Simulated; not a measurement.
# Timings for AlSnSi2H4: HF and r²SCAN

AlSnSi2H4 (SMILES [AlH2][Si]#[Sn][SiH2+]) has 8 atoms, and is taken here with a charge of +1 and with spin multiplicity 1. A run at the r²SCAN-D4/def2-SVP level (100 basis functions) needed 2.5 s, on 2 threads of an Arm Neoverse V2. Every run below took under ten seconds.

Neighbour distances: Sn–Si 2.52 to 2.56 Å, Al–Si 2.48 Å, Si–H 1.47 Å, Al–H 1.55 Å. Single points, run with an electronic-structure code. Each run used 2 threads of an Arm Neoverse V2.
- r²SCAN-D4 (def2-SVP, 100 functions; no search from other starts; core potential): 2.5 s; energy −1037.49539 hartree, HOMO–LUMO gap 0.82 eV
- HF (STO-3G, 58 functions): 1.4 s; energy −6775.54687 hartree

No ratio is drawn from the two times, since the runs differ in settings.

The r²SCAN-D4/def2-SVP run was launched with `dft run input.yaml --threads 2 --pin off --max-ram 4350MiB --events-out events.jsonl --progress --plain --runs-dir runs`.

Each time is the wall time of a single run on a shared host, where other jobs can slow it. The program was a development build of December 2026, and later builds may differ in speed. Unless noted, its times include a search for a lower state from other starts. Results belong to these settings; their convergence is not shown here.
